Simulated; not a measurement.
# Timings for CH4B2: r²SCAN, PBE0 and more

CH4B2 (SMILES B=CB) has 7 atoms, and is taken here as neutral and with spin multiplicity 1. A geometry optimisation at the PBE0-D4/def2-TZVP level (117 basis functions) took 15 s, on 2 threads of an Arm Neoverse V2.

Neighbour distances: B–C 1.39 to 1.53 Å, C–H 1.08 Å, B–H 1.15 to 1.17 Å. Single points, computed with an electronic-structure code. Hardware for each run: 2 threads of an Arm Neoverse V2.

| Method | Basis | Energy (hartree) | Wall time | Notes |
| --- | --- | --- | --- | --- |
| r²SCAN-D4 | def2-SVP (62 functions) | −89.99949 | 0.60 s | no search from other starts |
| HF | STO-3G (19 functions) | −88.38075 | 0.06 s |  |

No cost ratio is given, since the runs differ in settings.

Neighbour distances at the start: B–C 1.39 to 1.53 Å, C–H 1.08 Å, B–H 1.15 to 1.17 Å. Geometry optimisation, computed with an electronic-structure code. Settings: def2-TZVP (117 functions). PBE0-D4 took 15 s on 2 threads of an Arm Neoverse V2. Result: energy −90.07639 hartree, dipole 0.48 D.

The PBE0-D4/def2-TZVP run was launched with `dft run in.yaml --threads 2 --pin off --events-out ev --progress --plain --max-ram 4352MiB`.

Times are wall-clock times, each measured once on a host shared with other jobs, which makes it rough. The times of the program are those of a development build of December 2026. Unless noted, its times include a search for a lower state from other starts. Results belong to these settings; their convergence is not shown here.
